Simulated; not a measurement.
# Timings for C2HZn: PBE, CCSD(T) and more

C2HZn has 4 atoms, and is taken here as neutral and with spin multiplicity 2. A run at the CCSD(T)/def2-TZVPP level (140 basis functions) needed 34 s, on 2 threads of an Arm Neoverse V2. Every run below took under a minute.

Neighbour distances: Zn–C 1.88 Å, C–C 1.22 Å, Zn–H 1.53 Å. Single points, computed with an electronic-structure code. Settings: def2-TZVPP (140 functions); unrestricted. Each run used 2 threads of an Arm Neoverse V2.
- PBE-D4: 6.0 s; energy −1855.67726 hartree
- r²SCAN-D4: 8.5 s; energy −1855.98570 hartree
- B3LYP-D4: 8.0 s; energy −1856.10030 hartree
- PBE0-D4: 4.6 s; energy −1855.69573 hartree
- ωB97M-V: 35 s; energy −1855.91558 hartree
- CCSD(T) (11 frozen orbitals): 34 s; energy −1854.75194 hartree, correlation energy −0.76359 hartree

No ratio to PBE-D4 is drawn for the higher levels, because of different settings or searches for a lower state. ⟨S²⟩ of the unrestricted determinant reaches 1.14, against 0.75 for a pure spin state. The T1 diagnostic reaches 0.047, so coupled cluster is less dependable here than usual.

The CCSD(T) run was launched with `dft run in.yaml --threads 2 --pin off --events-out ev --progress --plain --max-ram 4352MiB`.

Times are wall-clock times, each measured once on a shared host, where other jobs can slow it. The program was a development build of December 2026, and later builds may differ in speed. Unless noted, its times include a search for a lower state from other starts. Results belong to these settings; their convergence is not shown here.
